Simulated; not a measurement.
# GaSiNHCl: results and run times by method

GaSiNHCl (SMILES N=[Si-][Ga+][Cl]) has 5 atoms, and is taken here as neutral and with spin multiplicity 1. A run at the r²SCAN-D4/def2-SVP level (87 basis functions) took 6.3 s, on 1 thread of an AMD EPYC (Zen 3).

Neighbour distances: Ga–Cl 2.20 Å, Ga–Si 2.70 Å, Si–N 1.60 Å, N–H 1.00 Å. Single points, computed with an electronic-structure code. Each one ran with 1 thread of an AMD EPYC (Zen 3).

| Method | Basis | Energy (hartree) | HOMO–LUMO gap (eV) | Wall time | Notes |
| --- | --- | --- | --- | --- | --- |
| r²SCAN-D4 | def2-SVP (87 functions) | −2729.30843 | 2.40 | 6.3 s | no search from other starts |
| HF | STO-3G (42 functions) | −2695.32459 | – | 6.3 s |  |

No ratio is drawn from the two times, since the runs differ in settings.

The r²SCAN-D4/def2-SVP run was launched with `dft run input.yaml --threads 1 --pin off --max-ram 2610MiB --events-out events.jsonl --progress --plain --runs-dir runs`.

Times are wall-clock times, each measured once on a host shared with other jobs, which makes it rough. The times of the program are those of a development build of December 2026. Unless noted, its times include a search for a lower state from other starts. Results belong to these settings; their convergence is not shown here.
